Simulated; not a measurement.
# The cost of calculations on C6H6BCl

C6H6BCl (SMILES C=CC1=CC(Cl)=CB1) has 14 atoms, and is taken here as neutral and with spin multiplicity 1. A run at the r²SCAN-D4/def2-SVP level (146 basis functions) took 6.0 s, on 2 threads of an Intel Xeon at 2.5 GHz (Skylake/Cascade Lake).

Neighbour distances include: C–Cl 1.71 Å, C–C 1.33 to 1.47 Å, B–C 1.55 to 1.61 Å, C–H 1.08 Å. Single points, computed with an electronic-structure code. Hardware for each run: 2 threads of an Intel Xeon at 2.5 GHz (Skylake/Cascade Lake).

| Method | Basis | Energy (hartree) | HOMO–LUMO gap (eV) | Wall time | Notes |
| --- | --- | --- | --- | --- | --- |
| r²SCAN-D4 | def2-SVP (146 functions) | −716.70530 | 1.63 | 6.0 s | no search from other starts |
| HF | STO-3G (50 functions) | −706.76600 | – | 0.94 s |  |

No ratio is drawn from the two times, since the runs differ in settings.

The r²SCAN-D4/def2-SVP run was launched with `dft run input.yaml --threads 2 --pin off --max-ram 5220MiB --events-out events.jsonl --progress --plain --runs-dir runs`.

Each time is the wall time of a single run on a shared host, where other jobs can slow it. The times of the program are those of a development build of December 2026. Unless noted, its times include a search for a lower state from other starts. The results hold for the settings shown, and need not be converged.
